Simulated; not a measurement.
# C4H7F3Ge at 4 levels of theory: results, times and hardware

C4H7F3Ge (SMILES CCC(F)=[CH][GeH]([F])[F]) has 15 atoms, and is taken here as neutral and with spin multiplicity 1. A run at the CCSD(T)/def2-SVP level (165 basis functions) finished in 97 s, on 4 threads of an Arm Neoverse V1. Every run below took under five minutes.

Neighbour distances include: Ge–F 1.74 Å, Ge–C 1.90 Å, C–F 1.34 Å, C–C 1.34 to 1.53 Å. Single points, computed with an electronic-structure code. Each run used 4 threads of an Arm Neoverse V1.

| Method | Basis | Energy (hartree) | Correlation energy (hartree) | HOMO–LUMO gap (eV) | Dipole (D) | Wall time | Notes |
| --- | --- | --- | --- | --- | --- | --- | --- |
| PBE0 | def2-SVPD (243 functions) | −2531.92541 | – | 6.92 | 1.61 | 9.9 s | also forces |
| MP2 | def2-TZVPP (363 functions) | −2531.15724 | −1.66240 | – | – | 14 s | 16 frozen orbitals |
| CCSD(T) | def2-SVP (165 functions) | −2530.08204 | −1.40740 | – | – | 97 s | 16 frozen orbitals |

No ratio to PBE0/def2-SVPD is drawn for MP2/def2-TZVPP or CCSD(T)/def2-SVP, since the runs differ in settings.

Another geometry was used too. Neighbour distances include: Ge–F 1.74 Å, Ge–C 1.94 Å, C–F 1.35 Å, C–C 1.33 to 1.53 Å. Single point, run with an electronic-structure code. Settings: def2-SVP (165 functions); no search from other starts. r²SCAN-D4 took 2.5 s on 4 threads of an Arm Neoverse V1. Result: energy −2532.39689 hartree.

The CCSD(T)/def2-SVP run was launched with `dft run input.yaml --threads 4 --pin off --max-ram 7830MiB --events-out events.jsonl --progress --plain --runs-dir runs`.

Each time is the wall time of a single run on a shared host, where other jobs can slow it. The program was a development build of December 2026, and later builds may differ in speed. Unless noted, its times include a search for a lower state from other starts. The results hold for the settings shown, and need not be converged.
